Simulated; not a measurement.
# The cost of calculations on C3H6SeSi

C3H6SeSi (SMILES C=C1C[SiH2][Se]1) has 11 atoms, and is taken here as neutral and with spin multiplicity 3, which need not be its ground state. A run at the PBE0/def2-SVPD level (173 basis functions) needed 22 s, on 2 threads of an Intel Xeon at 2.7 GHz. Every run below took under a minute.

Neighbour distances include: Si–Se 2.30 Å, C–Se 1.95 Å, Si–C 1.90 Å, C–C 1.34 to 1.52 Å. Single point, computed with an electronic-structure code. Settings: def2-SVPD (173 functions); unrestricted. PBE0 took 22 s on 2 threads of an Intel Xeon at 2.7 GHz. Result: energy −2807.81720 hartree.

Another geometry was used too. Neighbour distances include: Si–Se 2.30 Å, C–Se 1.94 Å, Si–C 1.91 Å, C–C 1.32 to 1.51 Å. Single point, computed with an electronic-structure code. Settings: def2-SVP (122 functions); unrestricted; no search from other starts. r²SCAN-D4 took 5.1 s on 2 threads of an Intel Xeon at 2.7 GHz. Result: energy −2808.24765 hartree.

The PBE0/def2-SVPD run was launched with `dft run input.yaml --threads 2 --pin off --max-ram 4350MiB --events-out events.jsonl --progress --plain --runs-dir runs`.

Each time is the wall time of a single run on a shared host, where other jobs can slow it. The program was a development build of December 2026, and later builds may differ in speed. Unless noted, its times include a search for a lower state from other starts. Results belong to these settings; their convergence is not shown here.
